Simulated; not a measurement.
# Timings for CH2GaOS: r²SCAN, CCSD(T) and more

CH2GaOS (SMILES [SH+]=C[O][Ga]) has 6 atoms, and is taken here with a charge of +1 and with spin multiplicity 1. A run at the CCSD(T)/def2-TZVP level (159 basis functions) finished in 26 s, on 2 threads of an Intel Xeon Platinum 8488C (Sapphire Rapids). Every run below took under a minute.

Neighbour distances include: Ga–O 2.11 Å, C–S 1.70 Å, C–O 1.24 Å, S–H 1.36 Å. Single points, computed with an electronic-structure code. Hardware for each run: 2 threads of an Intel Xeon Platinum 8488C (Sapphire Rapids).
- PBE0 (def2-TZVPD, 195 functions; also forces): 4.2 s; energy −2436.89211 hartree, HOMO–LUMO gap 6.22 eV
- CCSD(T) (def2-TZVP, 159 functions; 16 frozen orbitals): 26 s; energy −2435.32295 hartree, correlation energy −0.78809 hartree

No ratio is drawn from the two times, since the runs differ in settings.

Another geometry was used too. Neighbour distances include: Ga–O 2.09 Å, C–S 1.70 Å, C–O 1.24 Å, S–H 1.34 Å. Single point, computed with an electronic-structure code. Settings: def2-SVP (88 functions); no search from other starts. r²SCAN-D4 took 0.95 s on 2 threads of an Intel Xeon Platinum 8488C (Sapphire Rapids). Result: energy −2436.79492 hartree, HOMO–LUMO gap 4.66 eV.

The CCSD(T)/def2-TZVP run was launched with `dft run input.yaml --threads 2 --pin off --max-ram 4350MiB --events-out events.jsonl --progress --plain --runs-dir runs`.

Each time is the wall time of a single run on a host shared with other jobs, which makes it rough. The program was a development build of December 2026, and later builds may differ in speed. Unless noted, its times include a search for a lower state from other starts. Results belong to these settings; their convergence is not shown here.
